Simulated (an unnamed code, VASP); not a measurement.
What r²SCAN cost for Rb2PtTe3

The system is a crystal of composition Rb2PtTe3. A relaxation of cell and atoms at the r²SCAN+rVV10 level (6 atoms, 6×6×4 k mesh) needed 74 s in the unnamed code, on 2 threads of an AMD EPYC 7R13 (Zen 3).

Starting cell: 6 atoms, space group P-3m1, edges of 5.593, 5.593 and 6.643 Å, angles of 90°, 90° and 120°, 30.00 Å³ per atom. Relaxation of cell and atoms, computed with the unnamed code. Settings: plane waves to 500 eV with PAW; a 6×6×4 k mesh; no spin polarisation. r²SCAN+rVV10 took 74 s on 2 threads of an AMD EPYC 7R13 (Zen 3). Result: relaxed volume 30.80 Å³/atom, no gap.

The cell is the same as at the start above. Single point with forces and stress, computed with VASP 6.6.1. Settings: plane waves to 500 eV with PAW (Pt, Rb_sv, Te); a 6×6×2 k mesh; no spin polarisation; PBEsol. Result: no gap, pressure 0.1 GPa.

The r²SCAN+rVV10 run was launched with:
    dft run input.yaml --threads 2 --pin off --max-ram 20275MiB --backend cpu --events-out ev --progress --plain --runs-dir out

Each time is the wall time of a single run on a host shared with other jobs, which makes it rough. The unnamed code was a development build of December 2026, and later builds may differ in speed. The 6×6×2 mesh is coarse. The results hold for the settings shown, and need not be converged.
